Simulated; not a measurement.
# What r²SCAN and HSE06 cost for B32P31I

The system is a supercell of composition B32P31I. A run at the HSE06 level (64 atoms, 1×1×1 shifted k mesh) took 1.7 min, on 7 threads of an Arm Neoverse V2. Every run below took under five minutes.

Cell: 64 atoms, edges of 9.040 Å, angles of 90°, 11.54 Å³ per atom. Single points with forces, populations and analysis of states, computed with an electronic-structure code. Settings: a 1×1×1 shifted k mesh; no spin polarisation; symmetry off. Hardware for each run: 7 threads of an Arm Neoverse V2.

| Method | Basis | Gap (eV) | Largest force (eV/Å) | Wall time |
| --- | --- | --- | --- | --- |
| r²SCAN | PAW, 500 eV | 0.54 | 0.113 | 22 s |
| HSE06 | PAW, 420 eV | – | 0.125 | 1.7 min |

No ratio is drawn from the two times, since the runs differ in settings. At one k point in this cell, the results of HSE06 may be off.

The HSE06 run was launched with `dft run in.yaml --threads 7 --pin off --max-ram 13300MiB --runs-dir r --events-out ev --progress --plain`.

Each time is the wall time of a single run on a host shared with other jobs, which makes it rough. The program was a development build of December 2026, and later builds may differ in speed. Gaps lie between the cell's highest filled and lowest empty level on the k mesh. The results hold for the settings shown, and need not be converged.
